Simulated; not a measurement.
# How long does CCSD(T) take for GaAlSiH3OF?

GaAlSiH3OF (SMILES F[SiH2][Al]1[O][GaH]1) has 8 atoms, and is taken here as neutral and with spin multiplicity 1. A run at the CCSD(T)/def2-TZVPP level (236 basis functions) needed 73 s, on 4 threads of an Intel Xeon Platinum 8488C (Sapphire Rapids). Every run below took under five minutes.

Neighbour distances include: Ga–Al 2.35 Å, Ga–O 1.88 Å, Al–Si 2.48 Å, Si–F 1.61 Å. Single points, run with an electronic-structure code. Hardware for each run: 4 threads of an Intel Xeon Platinum 8488C (Sapphire Rapids).

| Method | Basis | Energy (hartree) | Correlation energy (hartree) | HOMO–LUMO gap (eV) | Dipole (D) | Wall time | Notes |
| --- | --- | --- | --- | --- | --- | --- | --- |
| LDA | def2-TZVPP (236 functions) | −2627.41620 | – | 2.22 | – | 1.2 s |  |
| revPBE-D4 | def2-TZVPP (236 functions) | −2633.53217 | – | 2.29 | – | 1.7 s |  |
| B97M-V | def2-TZVPP (236 functions) | −2633.26818 | – | 2.52 | – | 5.0 s |  |
| r²SCAN-D4 | def2-TZVPP (236 functions) | −2633.69128 | – | 2.57 | 0.53 | 3.2 s | also forces |
| HF | def2-SVPD (156 functions) | −2629.67534 | – | – | 0.86 | 1.7 s | also forces |
| BHLYP-D4 | def2-TZVPP (236 functions) | −2633.73848 | – | 5.58 | – | 2.7 s |  |
| HSE06-D4 | def2-TZVPP (236 functions) | −2633.14607 | – | 3.19 | – | 2.9 s |  |
| PBE0-D4 | def2-TZVPP (236 functions) | −2633.16655 | – | 3.94 | – | 2.5 s |  |
| PBE-QIDH | def2-TZVPP (236 functions) | −2632.62608 | – | – | – | 4.3 s | 21 frozen orbitals |
| MP2 | def2-QZVPP (433 functions) | −2631.59508 | −1.20544 | – | – | 17 s | 21 frozen orbitals |
| RPA@PBE | def2-TZVPP (236 functions) | −2631.66692 | −1.43441 | – | – | 3.6 s | 21 frozen orbitals |
| CCSD(T) | def2-TZVPP (236 functions) | −2631.28013 | −0.95544 | – | – | 73 s | 21 frozen orbitals |

On like hardware and at like settings, PBE-QIDH/def2-TZVPP took about 3.4 times as long as LDA/def2-TZVPP, RPA@PBE/def2-TZVPP about 2.8 times and CCSD(T)/def2-TZVPP about 58 times. No ratio to LDA/def2-TZVPP is drawn for r²SCAN-D4/def2-TZVPP or MP2/def2-QZVPP, since the runs differ in settings.

The CCSD(T)/def2-TZVPP run was launched with `dft run in.yaml --threads 4 --pin off --events-out ev --progress --plain --max-ram 10444MiB`.

Times are wall-clock times, each measured once on a shared host, where other jobs can slow it. The program was a development build of December 2026, and later builds may differ in speed. Unless noted, its times include a search for a lower state from other starts. Results belong to these settings; their convergence is not shown here.
